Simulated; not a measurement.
# What r²SCAN and CCSD(T) cost for C5H10Si2

C5H10Si2 (SMILES CC1=C[SiH2]C([SiH3])=C1) has 17 atoms, and is taken here as neutral and with spin multiplicity 1. A run at the CCSD(T)/def2-SVP level (156 basis functions) finished in 90 s, on 2 threads of an Intel Xeon at 2.5 GHz (Skylake/Cascade Lake). Every run below took under five minutes.

Neighbour distances: Si–C 1.86 to 1.89 Å, C–C 1.36 to 1.50 Å, Si–H 1.49 Å, C–H 1.09 to 1.10 Å. Single points, computed with an electronic-structure code. Each run used 2 threads of an Intel Xeon at 2.5 GHz (Skylake/Cascade Lake).

| Method | Basis | Energy (hartree) | Correlation energy (hartree) | Wall time | Notes |
| --- | --- | --- | --- | --- | --- |
| MP2 | def2-TZVPP (379 functions) | −774.14419 | −1.05210 | 63 s | 15 frozen orbitals |
| CCSD(T) | def2-SVP (156 functions) | −773.65303 | −0.97682 | 90 s | 15 frozen orbitals |

No ratio is drawn from the two times, since the runs differ in settings.

Another geometry was used too. Neighbour distances: Si–C 1.87 to 1.90 Å, C–C 1.34 to 1.49 Å, Si–H 1.46 to 1.47 Å, C–H 1.08 to 1.09 Å. Single point, run with an electronic-structure code. Settings: def2-SVP (156 functions); no search from other starts. r²SCAN-D4 took 6.0 s on 2 threads of an Intel Xeon at 2.5 GHz (Skylake/Cascade Lake). Result: energy −775.00072 hartree, HOMO–LUMO gap 3.51 eV.

The CCSD(T)/def2-SVP run was launched with `dft run input.yaml --threads 2 --pin off --max-ram 5220MiB --events-out events.jsonl --progress --plain --runs-dir runs`.

Times are wall-clock times, each measured once on a shared host, where other jobs can slow it. The times of the program are those of a development build of December 2026. Unless noted, its times include a search for a lower state from other starts. Results belong to these settings; their convergence is not shown here.
